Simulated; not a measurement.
How long does r²SCAN take for Si2OClF?

Si2OClF (SMILES [O][Si](Cl)=[Si+]F) has 5 atoms, and is taken here with a charge of +1 and with spin multiplicity 2. A run at the r²SCAN-D4/def2-SVP level (82 basis functions) finished in 2.6 s, on 1 thread of an Intel Xeon 6975P-C (Granite Rapids). Every run below took under ten seconds.

Neighbour distances: Si–Cl 1.94 Å, Si–Si 2.40 Å, Si–F 1.59 Å, Si–O 1.50 Å. Single points, computed with an electronic-structure code. Settings: unrestricted. Each run used 1 thread of an Intel Xeon 6975P-C (Granite Rapids).

Method     Basis                    Energy (hartree)  Wall time  Notes
r²SCAN-D4  def2-SVP (82 functions)  −1213.35189       2.6 s      no search from other starts
HF         STO-3G (37 functions)    −1197.45225       1.3 s

No ratio is drawn from the two times, since the runs differ in settings.

The r²SCAN-D4/def2-SVP run was launched with:
    dft run input.yaml --threads 1 --pin off --max-ram 2610MiB --events-out events.jsonl --progress --plain --runs-dir runs

Each time is the wall time of a single run on a host shared with other jobs, which makes it rough. The times of the program are those of a development build of December 2026. Unless noted, its times include a search for a lower state from other starts. Results belong to these settings; their convergence is not shown here.
